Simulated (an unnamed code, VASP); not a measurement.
# What PBE and HSE06 cost for Al24BH2O37Cl3

The system is a slab of composition Al24BH2O37Cl3. A run at the HSE06-D3(BJ) level (67 atoms, 1×1×1 k mesh) finished in 7.0 s in the unnamed code, on one NVIDIA H100 GPU and 4 threads of an AMD EPYC 7R13 (Zen 3).

Cell: 67 atoms, edges of 9.518, 9.518 and 21.506 Å, angles of 90°, 90° and 120°. Single points, run with the unnamed code. Settings: a 1×1×1 k mesh; no spin polarisation. Hardware for each run: one NVIDIA H100 GPU and 4 threads of an AMD EPYC 7R13 (Zen 3).
- PBE-D3(BJ) (plane waves to 420 eV with PAW; also forces): 1.7 s; gap 0.67 eV, largest force 6.163 eV/Å
- r²SCAN+rVV10 (plane waves to 500 eV with PAW; also forces): 8.0 s; gap 0.84 eV, largest force 7.279 eV/Å
- HSE06-D3(BJ) (plane waves to 420 eV with PAW): 7.0 s; gap 1.69 eV

No ratio to PBE-D3(BJ) is drawn for r²SCAN+rVV10 or HSE06-D3(BJ), since the runs differ in settings. The gap is 1.02 eV wider with HSE06-D3(BJ) than with PBE-D3(BJ). The forces show that the atoms are well away from equilibrium.

Cell: 67 atoms, edges of 9.518, 9.518 and 21.506 Å, angles of 90°, 90° and 120°. Its atoms' positions may differ from those above. Single points with forces and stress, run with VASP 6.6.1. Settings: a 1×1×1 k mesh; no spin polarisation.
- PBE-D3(BJ) (plane waves to 520 eV with PAW (Al, B, Cl, H, O)): largest force 6.581 eV/Å
- r²SCAN+rVV10 (plane waves to 580 eV with PAW (Al, B, Cl, H, O)): gap 0.81 eV, largest force 7.257 eV/Å
- HSE06-D3(BJ) (plane waves to 520 eV with PAW (Al, B, Cl, H, O); PRECFOCK = Fast): gap 1.70 eV, largest force 7.809 eV/Å

The forces show that the atoms are well away from equilibrium.

Each step of the HSE06-D3(BJ) (VASP) run was launched with `mpirun -np 4 vasp_gam > vasp.out`.

Times are wall-clock times, each measured once on a host shared with other jobs, which makes it rough. Other jobs may have used the GPU too. The unnamed code was a development build of December 2026, and later builds may differ in speed. Gaps lie between the cell's highest filled and lowest empty level on the k mesh. The 1×1×1 mesh is coarse, and a denser one would cost more. The results hold for the settings shown, and need not be converged.
